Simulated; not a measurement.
Timings for ZrCrF6: PBE and r²SCAN

The system is a crystal of composition ZrCrF6. A relaxation of cell and atoms at the r²SCAN level (8 atoms, 4×4×4 k mesh) needed 2.6 min, on 1 thread of a virtual AMD Turin (Zen 5).

Starting cell: 8 atoms, space group I4/mmm, edges of 5.962 Å, angles of 121.8°, 121.8° and 87°, 18.21 Å³ per atom. Relaxations of cell and atoms, run with an electronic-structure code. Further output: populations. Settings: spin-polarised.

Method  Basis        k mesh    Relaxed volume (Å³/atom)  Gap (eV)  Net moment (μB)  Wall time  Hardware
PBE     PAW, 420 eV  10×10×10  17.93                     0.47      4.00             12 min     1 thread, Arm Neoverse V1
r²SCAN  PAW, 500 eV  4×4×4     17.35                     1.00      4.00             2.6 min    1 thread, virtual AMD Turin (Zen 5)

No ratio is drawn from the two times, since the runs differ in hardware and settings.

The r²SCAN run was launched with:
    dft run input.yaml --threads 1 --pin off --max-ram 3072MiB --backend cpu --events-out ev --progress --plain --runs-dir out

Each time is the wall time of a single run on a shared host, where other jobs can slow it. The times of the program are those of a development build of December 2026. With spin, its times can include a search for a lower state. Gaps are read on the k mesh, which can miss the band edges. Some runs may not have reached the lowest state. Results belong to these settings; their convergence is not shown here.
